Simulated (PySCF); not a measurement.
Timings for C8H10: CAM-B3LYP and PBE0

C8H10 (SMILES C#CC1C2CCC1C2) has 18 atoms, and is taken here as neutral and with spin multiplicity 1. A TDDFT calculation at the PBE0/def2-SVPD level (240 basis functions) took 49 s in PySCF, on 1 thread of an Arm Neoverse V1. Every run below took under a minute.

Neighbour distances: C–C 1.20 to 1.55 Å, C–H 1.05 to 1.09 Å. TDDFT calculation with polarisability and fields on a grid, computed with PySCF 2.14.0 (with in-house routines). Settings: def2-SVPD (240 functions); density fitting. PBE0 (6 singlets and 2 triplets) took 49 s on 1 thread of an Arm Neoverse V1. Result: lowest singlet excitation 6.54 eV, HOMO–LUMO gap 8.15 eV.

Neighbour distances: C–C 1.20 to 1.55 Å, C–H 1.05 to 1.09 Å. NMR calculation, run with PySCF 2.14.0 (with in-house routines). Settings: 6-311G** (204 functions); density fitting. CAM-B3LYP took 35 s on 1 thread of an Arm Neoverse V2. Result: mean C shielding 138.5 ppm, mean H shielding 30.32 ppm, HOMO–LUMO gap 10.81 eV.

Times are wall-clock times, each measured once on a host shared with other jobs, which makes it rough. The results hold for the settings shown, and need not be converged.
